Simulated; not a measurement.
# TaIn31O48 at 3 levels of theory: results, times and hardware

The system is a supercell of composition TaIn31O48 with a charge of +1 per cell. A run at the HSE06 level (80 atoms, 1×1×1 k mesh) took 2.9 min, on 8 threads of an Intel Xeon 6975P-C (Granite Rapids), building on an earlier run.

Cell: 80 atoms, edges of 10.289 Å, angles of 90°, 13.61 Å³ per atom. Single points with forces, run with an electronic-structure code. Settings: spin-polarised; total moment held. Each run used 8 threads of an Intel Xeon 6975P-C (Granite Rapids).
- PBE (plane waves to 420 eV with PAW (an earlier set); 2×2×2 shifted mesh; started from an earlier run; also populations, field gradients and analysis of states): 89 s; gap 0.02 eV, largest force 0.063 eV/Å, net moment 1.00 μB
- r²SCAN (plane waves to 500 eV with PAW (an earlier set); 1×1×1 mesh): 30 s; gap 0.04 eV, largest force 0.108 eV/Å, net moment 1.00 μB
- HSE06 (plane waves to 420 eV with PAW (an earlier set); 1×1×1 mesh; started from an earlier run; also populations, field gradients and analysis of states): 2.9 min; gap 0.25 eV, largest force 0.216 eV/Å, net moment 1.00 μB

No ratio to PBE is drawn for r²SCAN or HSE06, since the runs differ in settings. At one k point in this cell, the results of HSE06 may be off.

The HSE06 run was launched with `dft run input.yaml --threads 8 --pin off --max-ram 19783MiB --backend cpu --events-out ev --progress --plain --runs-dir out`.

Times are wall-clock times, each measured once on a shared host, where other jobs can slow it. The program was a development build of December 2026, and later builds may differ in speed. With spin, its times can include a search for a lower state. Gaps lie between the cell's highest filled and lowest empty level on the k mesh. Results belong to these settings; their convergence is not shown here.
